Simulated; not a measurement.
# How long does PBE0 take for GaSiHO3?

GaSiHO3 (SMILES O[Si]12[O][Ga]1[O]2) has 6 atoms, and is taken here as neutral and with spin multiplicity 3, which need not be its ground state. A run at the PBE0/def2-TZVPD level (226 basis functions) needed 39 s, on 1 thread of an Arm Neoverse V1. Every run below took under a minute.

Neighbour distances: Ga–Si 2.64 Å, Ga–O 2.16 to 2.21 Å, Si–O 1.58 to 1.63 Å, O–H 0.97 Å. Single point, run with an electronic-structure code. Settings: def2-TZVPD (226 functions); unrestricted. PBE0 took 39 s on 1 thread of an Arm Neoverse V1. Result: energy −2440.16030 hartree.

Another geometry was used too. Neighbour distances: Ga–Si 2.59 Å, Ga–O 2.13 to 2.15 Å, Si–O 1.58 to 1.62 Å, O–H 0.97 Å. Single point, run with an electronic-structure code. Settings: def2-SVP (97 functions); unrestricted; no search from other starts. r²SCAN-D4 took 7.2 s on 1 thread of an Arm Neoverse V1. Result: energy −2439.99211 hartree.

The PBE0/def2-TZVPD run was launched with `dft run input.yaml --threads 1 --pin off --max-ram 2610MiB --events-out events.jsonl --progress --plain --runs-dir runs`.

Times are wall-clock times, each measured once on a shared host, where other jobs can slow it. The times of the program are those of a development build of December 2026. Unless noted, its times include a search for a lower state from other starts. The results hold for the settings shown, and need not be converged.
